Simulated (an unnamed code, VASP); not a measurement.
# GaSbCl6 at 2 levels of theory: results, times and hardware

The system is a crystal of composition GaSbCl6. A relaxation of cell and atoms at the r²SCAN+rVV10 level (8 atoms, 4×4×4 k mesh) finished in 22 s in the unnamed code, on 4 threads of an Arm Neoverse V2.

Starting cell: 8 atoms, space group Fm-3m, edges of 7.040 Å, angles of 60°, 30.85 Å³ per atom. Relaxation of cell and atoms, computed with the unnamed code. Settings: plane waves to 500 eV with PAW; a 4×4×4 k mesh; no spin polarisation. r²SCAN+rVV10 took 22 s on 4 threads of an Arm Neoverse V2. Result: relaxed volume 30.85 Å³/atom, gap 0.89 eV.

The cell is the same as at the start above. Single point with forces and stress, computed with VASP 6.6.1. Settings: plane waves to 500 eV with PAW (Cl, Ga_d, Sb); a 4×4×4 k mesh; no spin polarisation; PBEsol with 1 MPI rank on an AMD EPYC (Zen 5). Result: gap 0.56 eV, pressure −0.1 GPa, largest force 0.018 eV/Å.

The r²SCAN+rVV10 run was launched with `dft run input.yaml --threads 4 --pin off --max-ram 4608MiB --backend cpu --events-out ev --progress --plain --runs-dir out`.

Each time is the wall time of a single run on a host shared with other jobs, which makes it rough. The unnamed code was a development build of December 2026, and later builds may differ in speed. Gaps are read on the k mesh, which can miss the band edges. Results belong to these settings; their convergence is not shown here.
